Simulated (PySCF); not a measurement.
# What PBE and PBE0 cost for C5H9F3Ge

C5H9F3Ge (SMILES C[CH]1C[CH2][GeH]1[C](F)(F)F) has 18 atoms, and is taken here as neutral and with spin multiplicity 1. An NMR calculation at the PBE0/pcSseg-1 level (222 basis functions) finished in 43 s in PySCF, on 1 thread of an Arm Neoverse V1. Every run below took under a minute.

Neighbour distances include: Ge–C 1.97 to 2.00 Å, C–F 1.34 to 1.35 Å, C–C 1.51 to 1.55 Å, Ge–H 1.54 Å. NMR calculations, run with PySCF 2.14.0 (with in-house routines). Settings: pcSseg-1 (222 functions); density fitting. Hardware for each run: 1 thread of an Arm Neoverse V1.
- PBE: 56 s; mean C shielding 129.1 ppm, mean H shielding 29.01 ppm, HOMO–LUMO gap 6.12 eV
- PBE0 (continuum solvent, chloroform; also field gradients): 43 s; mean C shielding 136.4 ppm, mean H shielding 29.10 ppm, HOMO–LUMO gap 8.17 eV

No cost ratio is given, since the runs differ in settings.

Times are wall-clock times, each measured once on a shared host, where other jobs can slow it. The results hold for the settings shown, and need not be converged.
